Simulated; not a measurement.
How long does CCSD(T) take for C2H4BrIn?

C2H4BrIn (SMILES C=[C](Br)[InH2]) has 8 atoms, and is taken here as neutral and with spin multiplicity 1. A run at the CCSD(T)/def2-TZVPP level (216 basis functions) finished in 2.4 min, on 4 threads of an Arm Neoverse V2.

Neighbour distances include: In–C 2.15 Å, C–Br 1.91 Å, C–C 1.33 Å, In–H 1.71 to 1.72 Å. Single points, run with an electronic-structure code. Settings: core potential. Each one ran with 4 threads of an Arm Neoverse V2.

Method     Basis                       Energy (hartree)  Correlation energy (hartree)  HOMO–LUMO gap (eV)  Dipole (D)  Wall time  Notes
BLYP-D4    def2-TZVPP (216 functions)  −2842.83678       –                             3.27                –           2.0 s
revPBE-D4  def2-TZVPP (216 functions)  −2842.70605       –                             3.45                –           1.9 s
B97M-V     def2-TZVPP (216 functions)  −2842.42512       –                             3.68                –           8.5 s
r²SCAN-D4  def2-TZVPP (216 functions)  −2842.88703       –                             3.84                1.68        4.7 s      also forces
HSE06-D4   def2-TZVPP (216 functions)  −2842.48557       –                             4.49                –           3.2 s
LC-ωPBE    def2-TZVPP (216 functions)  −2842.49568       –                             9.83                –           2.5 s
PBE0-D4    def2-TZVPP (216 functions)  −2842.48759       –                             5.25                –           2.9 s
B2PLYP     def2-TZVPP (216 functions)  −2842.20738       –                             –                   –           5.5 s      15 frozen orbitals
MP2        def2-QZVPP (405 functions)  −2841.13180       −1.41710                      –                   –           17 s       15 frozen orbitals
RPA@PBE    def2-TZVPP (216 functions)  −2840.97118       −1.36925                      –                   –           4.2 s      15 frozen orbitals
CCSD(T)    def2-TZVPP (216 functions)  −2840.60840       −0.94782                      –                   –           2.4 min    15 frozen orbitals

At the same numerical settings on the same kind of machine, B2PLYP/def2-TZVPP took about 2.8 times as long as BLYP-D4/def2-TZVPP, RPA@PBE/def2-TZVPP about 2.1 times and CCSD(T)/def2-TZVPP about 72 times. No ratio to BLYP-D4/def2-TZVPP is drawn for r²SCAN-D4/def2-TZVPP or MP2/def2-QZVPP, since the runs differ in settings.

The CCSD(T)/def2-TZVPP run was launched with:
    dft run in.yaml --threads 4 --pin off --events-out ev --progress --plain --max-ram 10444MiB

Times are wall-clock times, each measured once on a shared host, where other jobs can slow it. The program was a development build of December 2026, and later builds may differ in speed. Unless noted, its times include a search for a lower state from other starts. The results hold for the settings shown, and need not be converged.
